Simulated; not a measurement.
# CH4B2Si at 6 levels of theory: results, times and hardware

CH4B2Si has 8 atoms, and is taken here as neutral and with spin multiplicity 1. A run at the CCSD(T)/def2-TZVPP level (191 basis functions) finished in 23 s, on 2 threads of an Intel Xeon Platinum 8488C (Sapphire Rapids). Every run below took under a minute.

Neighbour distances include: B–Si 1.99 Å, B–C 1.36 to 1.61 Å, B–B 1.52 Å, Si–H 1.49 Å. Single points, computed with an electronic-structure code. Settings: def2-TZVPP (191 functions). Each run used 2 threads of an Intel Xeon Platinum 8488C (Sapphire Rapids).
- PBE-D4: 1.3 s; energy −379.32308 hartree
- r²SCAN-D4: 2.3 s; energy −379.52050 hartree
- B3LYP-D4: 1.6 s; energy −379.64881 hartree
- PBE0-D4: 1.7 s; energy −379.36387 hartree, HOMO–LUMO gap 5.24 eV
- ωB97M-V: 4.6 s; energy −379.53772 hartree
- CCSD(T) (8 frozen orbitals): 23 s; energy −378.93272 hartree, correlation energy −0.53710 hartree

On like hardware and at like settings, r²SCAN-D4 took about 1.8 times as long as PBE-D4, ωB97M-V about 3.5 times and CCSD(T) about 17 times.

The CCSD(T) run was launched with `dft run in.yaml --threads 2 --pin off --events-out ev --progress --plain --max-ram 4352MiB`.

Times are wall-clock times, each measured once on a host shared with other jobs, which makes it rough. The program was a development build of December 2026, and later builds may differ in speed. Unless noted, its times include a search for a lower state from other starts. Results belong to these settings; their convergence is not shown here.
